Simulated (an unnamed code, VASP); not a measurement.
# The cost of calculations on PdTe2

The system is a crystal of composition PdTe2. A run at the HSE06 level (3 atoms, 6×6×4 k mesh) needed 87 s in the unnamed code, on one NVIDIA H100 GPU and 2 threads of an AMD EPYC 7R13 (Zen 3).

Cell: 3 atoms, space group P-3m1, edges of 4.037, 4.037 and 5.126 Å, angles of 90°, 90° and 120°, 24.11 Å³ per atom. Single points with forces and stress, run with the unnamed code. Settings: no spin polarisation.

| Method | Basis | k mesh | Gap (eV) | Pressure (GPa) | Largest force (eV/Å) | Wall time | Hardware | Notes |
| --- | --- | --- | --- | --- | --- | --- | --- | --- |
| PBE | PAW, 420 eV | 6×6×4 | none | 6.8 | 0.958 | 3.0 s | 1 thread, Arm Neoverse V1 |  |
| r²SCAN | PAW, 500 eV | 8×8×5 | none | 5.7 | 0.837 | 30 s | 2 threads, Intel Xeon at 2.5 GHz (Skylake/Cascade Lake) | also bands on a path |
| HSE06 | PAW, 420 eV | 6×6×4 | none | 3.6 | 0.646 | 87 s | 1 × NVIDIA H100 + 2 threads, AMD EPYC 7R13 (Zen 3) | also bands on a path |
| PBE0 | PAW, 420 eV | 6×6×4 | none | 3.6 | 0.599 | 60 s | 1 × NVIDIA H100 + 2 threads, AMD EPYC 7R13 (Zen 3) |  |

No ratio to PBE is drawn for r²SCAN, HSE06 or PBE0, since the runs differ in hardware and settings. The forces show that the atoms are well away from equilibrium.

The cell is the same as above. Single points with forces and stress, run with VASP 6.6.1. Settings: no spin polarisation.

| Method | Basis | k mesh | Gap (eV) | Pressure (GPa) | Largest force (eV/Å) | Hardware |
| --- | --- | --- | --- | --- | --- | --- |
| PBE | PAW (Pd, Te), 520 eV | 5×5×3 | none | 6.6 | 0.829 | 1 MPI rank, Intel Xeon Platinum 8488C (Sapphire Rapids) |
| HF | PAW (Pd, Te), 400 eV | 4×4×3 | none | 3.3 | 0.127 | 1 MPI rank, Intel Xeon Platinum 8375C (Ice Lake) |
| PBE0 | PAW (Pd, Te), 400 eV | 4×4×3 | none | 3.1 | 0.335 | 1 MPI rank, Intel Xeon Platinum 8488C (Sapphire Rapids) |

Starting cell: 3 atoms, space group P-3m1, edges of 4.047, 4.047 and 5.061 Å, angles of 90°, 90° and 120°, 23.93 Å³ per atom. Relaxation of cell and atoms, run with the unnamed code. Further output: fields on a grid. Settings: plane waves to 500 eV with PAW; a 6×6×4 k mesh; no spin polarisation. r²SCAN+rVV10 took 67 s on 2 threads of an Intel Xeon Platinum 8259CL (Cascade Lake). Result: relaxed volume 24.59 Å³/atom, no gap.

The r²SCAN+rVV10 run was launched with `dft run input.yaml --threads 2 --pin off --max-ram 2211MiB --backend cpu --events-out ev --progress --plain --runs-dir out`.

Each time is the wall time of a single run on a shared host, where other jobs can slow it. Other jobs may have used the GPU too. The unnamed code was a development build of December 2026, and later builds may differ in speed. The 4×4×3 mesh is coarse. The results hold for the settings shown, and need not be converged.
